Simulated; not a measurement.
# The cost of calculations on C2H11AlFNSi

C2H11AlFNSi (SMILES [CH3][Al-]([CH3])([F])[NH2+][SiH3]) has 17 atoms, and is taken here as neutral and with spin multiplicity 1. A run at the CCSD(T)/def2-SVP level (147 basis functions) needed 7.0 s, on 4 threads of an AMD EPYC 9R45 (Zen 5). Every run below took under ten seconds.

Neighbour distances include: Al–F 1.69 Å, Si–N 1.78 Å, Al–N 2.08 Å, Al–C 1.96 to 1.97 Å. Single points, run with an electronic-structure code. Each run used 4 threads of an AMD EPYC 9R45 (Zen 5).

| Method | Basis | Energy (hartree) | Correlation energy (hartree) | HOMO–LUMO gap (eV) | Dipole (D) | Wall time | Notes |
| --- | --- | --- | --- | --- | --- | --- | --- |
| BLYP-D4 | def2-TZVPP (362 functions) | −769.55064 | – | 4.27 | – | 1.6 s |  |
| revPBE-D4 | def2-TZVPP (362 functions) | −769.44636 | – | 4.35 | – | 1.5 s |  |
| B97M-V | def2-TZVPP (362 functions) | −769.43880 | – | 4.76 | – | 5.5 s |  |
| r²SCAN-D4 | def2-TZVPP (362 functions) | −769.43991 | – | 5.01 | 4.78 | 3.1 s | also forces |
| BHLYP-D4 | def2-TZVPP (362 functions) | −769.51307 | – | 8.40 | – | 2.5 s |  |
| HSE06-D4 | def2-TZVPP (362 functions) | −769.09360 | – | 5.66 | – | 2.8 s |  |
| PBE0-D4 | def2-TZVPP (362 functions) | −769.11995 | – | 6.43 | – | 2.5 s |  |
| B2PLYP | def2-TZVPP (362 functions) | −769.19847 | – | – | – | 4.5 s | 14 frozen orbitals |
| MP2 | def2-TZVPP (362 functions) | −768.19840 | −1.05219 | – | – | 3.1 s | 14 frozen orbitals |
| RPA@PBE | def2-TZVPP (362 functions) | −768.84502 | −1.77035 | – | – | 6.5 s | 14 frozen orbitals |
| CCSD(T) | def2-SVP (147 functions) | −767.60128 | −0.92589 | – | – | 7.0 s | 14 frozen orbitals |

At the same numerical settings on the same kind of machine, B2PLYP/def2-TZVPP took about 2.7 times as long as BLYP-D4/def2-TZVPP, MP2/def2-TZVPP about 1.9 times and RPA@PBE/def2-TZVPP about 3.9 times. No ratio to BLYP-D4/def2-TZVPP is drawn for r²SCAN-D4/def2-TZVPP or CCSD(T)/def2-SVP, since the runs differ in settings.

The CCSD(T)/def2-SVP run was launched with `dft run in.yaml --threads 4 --pin off --events-out ev --progress --plain --max-ram 11315MiB`.

Each time is the wall time of a single run on a host shared with other jobs, which makes it rough. The times of the program are those of a development build of December 2026. Unless noted, its times include a search for a lower state from other starts. The results hold for the settings shown, and need not be converged.
